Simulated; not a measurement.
# Si3N2H10O: results and run times by method

Si3N2H10O (SMILES N[SiH2][SiH](N)O[SiH3]) has 16 atoms, and is taken here as neutral and with spin multiplicity 1. A run at the CCSD(T)/def2-SVP level (146 basis functions) finished in 21 s, on 4 threads of an Arm Neoverse V1. Every run below took under a minute.

Neighbour distances include: Si–Si 2.36 Å, Si–O 1.68 Å, Si–N 1.75 to 1.76 Å, Si–H 1.50 to 1.52 Å. Single points, computed with an electronic-structure code. Each one ran with 4 threads of an Arm Neoverse V1.
- MP2 (def2-TZVPP, 359 functions; 18 frozen orbitals): 9.0 s; energy −1057.68589 hartree, correlation energy −1.04122 hartree
- CCSD(T) (def2-SVP, 146 functions; 18 frozen orbitals): 21 s; energy −1057.01240 hartree, correlation energy −0.92088 hartree

No ratio is drawn from the two times, since the runs differ in settings.

Another geometry was used too. Neighbour distances include: Si–Si 2.30 Å, Si–O 1.61 to 1.64 Å, Si–N 1.73 Å, Si–H 1.46 to 1.48 Å. Single point, run with an electronic-structure code. Settings: def2-SVP (146 functions); no search from other starts. r²SCAN-D4 took 2.1 s on 4 threads of an Arm Neoverse V1. Result: energy −1058.73280 hartree.

The CCSD(T)/def2-SVP run was launched with `dft run input.yaml --threads 4 --pin off --max-ram 7830MiB --events-out events.jsonl --progress --plain --runs-dir runs`.

Times are wall-clock times, each measured once on a shared host, where other jobs can slow it. The program was a development build of December 2026, and later builds may differ in speed. Unless noted, its times include a search for a lower state from other starts. Results belong to these settings; their convergence is not shown here.
